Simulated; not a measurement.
# What PBE and CCSD(T) cost for B2P2

B2P2 has 4 atoms, and is taken here with a charge of +1 and with spin multiplicity 4, which need not be its ground state. A run at the CCSD(T)/def2-TZVPP level (146 basis functions) took 8.0 s, on 4 threads of an Arm Neoverse V2, building on an earlier run. Every run below took under ten seconds.

Neighbour distances: B–P 1.84 Å, B–B 1.95 Å. Single points, computed with an electronic-structure code. Settings: unrestricted; no search from other starts; started from an earlier run. Each one ran with 4 threads of an Arm Neoverse V2.

| Method | Basis | Energy (hartree) | Correlation energy (hartree) | Wall time | Notes |
| --- | --- | --- | --- | --- | --- |
| LDA | def2-TZVP (136 functions) | −728.91914 | – | 0.70 s |  |
| PBE-D4 | def2-TZVP (136 functions) | −731.60686 | – | 1.3 s |  |
| r²SCAN-D4 | def2-TZVP (136 functions) | −731.91091 | – | 3.7 s |  |
| BHLYP-D4 | def2-TZVP (136 functions) | −731.94805 | – | 4.2 s |  |
| LC-ωPBE | def2-TZVP (136 functions) | −731.68525 | – | 4.1 s |  |
| PBE0-D4 | def2-TZVP (136 functions) | −731.65937 | – | 1.9 s |  |
| MP2 | def2-TZVP (136 functions) | −730.80770 | −0.35593 | 3.0 s | 12 frozen orbitals |
| RPA@PBE | def2-TZVP (136 functions) | −731.12200 | −0.72032 | 2.1 s | 12 frozen orbitals |
| CCSD(T) | def2-TZVPP (146 functions) | −730.88298 | −0.43104 | 8.0 s | 12 frozen orbitals |

No ratio to PBE-D4/def2-TZVP is drawn for the higher levels, because of different settings or a start from an earlier run.

The CCSD(T)/def2-TZVPP run was launched with `dft run in.yaml --threads 4 --pin off --events-out ev --progress --plain --max-ram 3916MiB`.

Each time is the wall time of a single run on a shared host, where other jobs can slow it. The program was a development build of December 2026, and later builds may differ in speed. Results belong to these settings; their convergence is not shown here.
